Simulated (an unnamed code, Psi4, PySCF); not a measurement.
# GeNH2F3 at 13 levels of theory: results, times and hardware

GeNH2F3 (SMILES [NH2][Ge]([F])([F])[F]) has 7 atoms, and is taken here as neutral and with spin multiplicity 1. A run at the CCSD(T)/def2-TZVPP level (200 basis functions) took 2.2 min in the unnamed code, on 4 threads of an Arm Neoverse V1.

Neighbour distances: Ge–F 1.70 to 1.71 Å, Ge–N 1.78 Å, N–H 1.01 Å. Single points, computed with the unnamed code. Each run used 4 threads of an Arm Neoverse V1.

| Method | Basis | Energy (hartree) | Correlation energy (hartree) | HOMO–LUMO gap (eV) | Dipole (D) | Wall time | Notes |
| --- | --- | --- | --- | --- | --- | --- | --- |
| BLYP-D4 | def2-TZVPP (200 functions) | −2432.82162 | – | 5.55 | – | 1.8 s |  |
| revPBE-D4 | def2-TZVPP (200 functions) | −2432.51920 | – | 5.75 | – | 1.5 s |  |
| B97M-V | def2-TZVPP (200 functions) | −2432.28846 | – | 6.43 | – | 6.0 s |  |
| r²SCAN-D4 | def2-TZVPP (200 functions) | −2432.63855 | – | 6.51 | 3.29 | 3.4 s | also forces |
| HSE06-D4 | def2-TZVPP (200 functions) | −2432.17369 | – | 7.57 | – | 2.5 s |  |
| LC-ωPBE | def2-TZVPP (200 functions) | −2432.33061 | – | 13.64 | – | 2.0 s |  |
| PBE0-D4 | def2-TZVPP (200 functions) | −2432.18763 | – | 8.35 | – | 2.4 s |  |
| PBE-QIDH | def2-TZVPP (200 functions) | −2431.82356 | – | – | – | 4.2 s | 13 frozen orbitals |
| MP2 | def2-QZVPP (377 functions) | −2431.23041 | −1.55771 | – | – | 15 s | 13 frozen orbitals |
| RPA@PBE | def2-TZVPP (200 functions) | −2431.32881 | −1.79861 | – | – | 3.6 s | 13 frozen orbitals |
| CCSD(T) | def2-TZVPP (200 functions) | −2430.85761 | −1.24486 | – | – | 2.2 min | 13 frozen orbitals |

On like hardware and at like settings, PBE-QIDH/def2-TZVPP took about 2.4 times as long as BLYP-D4/def2-TZVPP, RPA@PBE/def2-TZVPP about 2.1 times and CCSD(T)/def2-TZVPP about 76 times. No ratio to BLYP-D4/def2-TZVPP is drawn for r²SCAN-D4/def2-TZVPP or MP2/def2-QZVPP, since the runs differ in settings.

Neighbour distances: Ge–F 1.70 to 1.71 Å, Ge–N 1.78 Å, N–H 1.01 Å. Single points, computed with PySCF 2.14.0. Settings: def2-TZVPP (200 functions); density fitting. Each run used 2 threads of an AMD EPYC 9R45 (Zen 5).

| Method | Energy (hartree) | HOMO–LUMO gap (eV) | Dipole (D) | Notes |
| --- | --- | --- | --- | --- |
| PBE-D4 | −2432.13439 | 5.68 | 3.23 |  |
| r²SCAN-D4 | −2432.63859 | 6.50 | 3.29 |  |
| PBE0-D4 | −2432.18772 | 8.34 | 3.33 |  |
| PBE-QIDH | −2431.76965 | – | – | 18 frozen orbitals |

Neighbour distances: Ge–F 1.70 to 1.71 Å, Ge–N 1.78 Å, N–H 1.01 Å. Single points, computed with Psi4 1.11. Settings: density fitting. Hardware for each run: 2 threads of an AMD EPYC 9R45 (Zen 5).

| Method | Basis | Energy (hartree) | Correlation energy (hartree) | HOMO–LUMO gap (eV) | Dipole (D) | Notes |
| --- | --- | --- | --- | --- | --- | --- |
| PBE-D4 | def2-TZVPP (200 functions) | −2432.13442 | – | 5.68 | 3.23 |  |
| r²SCAN-D4 | def2-TZVPP (200 functions) | −2432.63846 | – | 6.51 | 3.29 |  |
| B3LYP-D4 | def2-TZVPP (200 functions) | −2432.84548 | – | 7.67 | 3.33 |  |
| MP2 | def2-QZVPP (377 functions) | −2431.22992 | −1.55735 | – | – | 13 frozen orbitals; density fitting for correlation |
| CCSD(T) | def2-TZVPP (200 functions) | −2430.85831 | −1.24567 | – | – | 13 frozen orbitals; density fitting for correlation |

No ratio to PBE-D4/def2-TZVPP is drawn for the higher levels, since the runs differ in settings.

The CCSD(T)/def2-TZVPP (unnamed code) run was launched with `dft run in.yaml --threads 4 --pin off --events-out ev --progress --plain --max-ram 10444MiB`.

Each time is the wall time of a single run on a host shared with other jobs, which makes it rough. The times of the unnamed code are those of a development build of December 2026. Unless noted, its times include a search for a lower state from other starts. Results belong to these settings; their convergence is not shown here.
